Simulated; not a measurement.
Ho2Ti2O7: results and run times by method

The system is a periodic cell of composition Ho2Ti2O7. A run at the r²SCAN level (22 atoms, 4×4×4 k mesh) took 8.2 min, on 8 threads of an Arm Neoverse V2. Every run below took under ten minutes.

Cell: 22 atoms, space group Fd-3m, edges of 7.118 Å, angles of 60°, 11.59 Å³ per atom. Single points with forces, stress, populations and field gradients, run with an electronic-structure code. Settings: a 4×4×4 k mesh; spin-polarised. Each one ran with 8 threads of an Arm Neoverse V2.

Method    Basis                         Gap (eV)  Pressure (GPa)  Net moment (μB)  Wall time  Notes
LDA+U     PAW (an earlier set), 420 eV  2.73      −7.1            16.00            51 s       U = 6 eV on Ho; also fields on a grid
PBEsol+U  PAW (an earlier set), 420 eV  2.78      −1.4            16.00            50 s       U = 6 eV on Ho; also fields on a grid
r²SCAN    PAW (an earlier set), 500 eV  2.72      0.9             16.00            8.2 min

No ratio to LDA+U is drawn for r²SCAN, since the runs differ in settings.

The r²SCAN run was launched with:
    dft run input.yaml --threads 8 --pin off --max-ram 20480MiB --backend cpu --events-out ev --progress --plain --runs-dir out

Times are wall-clock times, each measured once on a shared host, where other jobs can slow it. The program was a development build of December 2026, and later builds may differ in speed. With spin, its times can include a search for a lower state. Gaps are read on the k mesh, which can miss the band edges. Some runs may not have reached the lowest state. The results hold for the settings shown, and need not be converged.
